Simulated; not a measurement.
# C4H5FOSi: results and run times by method

C4H5FOSi (SMILES Fc1ccoc1[SiH3]) has 12 atoms, and is taken here as neutral and with spin multiplicity 1. A run at the CCSD(T)/def2-SVP level (127 basis functions) took 33 s, on 2 threads of an Arm Neoverse V2. Every run below took under a minute.

Neighbour distances include: Si–C 1.87 Å, C–F 1.33 Å, C–O 1.35 to 1.38 Å, C–C 1.37 to 1.42 Å. Single points, run with an electronic-structure code. Hardware for each run: 2 threads of an Arm Neoverse V2.
- MP2 (def2-TZVPP, 298 functions; 11 frozen orbitals): 14 s; energy −618.93834 hartree, correlation energy −1.22809 hartree
- CCSD(T) (def2-SVP, 127 functions; 11 frozen orbitals): 33 s; energy −618.28136 hartree, correlation energy −1.05959 hartree

No cost ratio is given, since the runs differ in settings.

Another geometry was used too. Neighbour distances include: Si–C 1.88 Å, C–F 1.34 Å, C–O 1.34 to 1.36 Å, C–C 1.36 to 1.41 Å. Single point, computed with an electronic-structure code. Settings: def2-SVP (127 functions); no search from other starts. r²SCAN-D4 took 3.3 s on 2 threads of an Arm Neoverse V2. Result: energy −619.41453 hartree, HOMO–LUMO gap 4.93 eV.

The CCSD(T)/def2-SVP run was launched with `dft run input.yaml --threads 2 --pin off --max-ram 5220MiB --events-out events.jsonl --progress --plain --runs-dir runs`.

Times are wall-clock times, each measured once on a host shared with other jobs, which makes it rough. The program was a development build of December 2026, and later builds may differ in speed. Unless noted, its times include a search for a lower state from other starts. The results hold for the settings shown, and need not be converged.
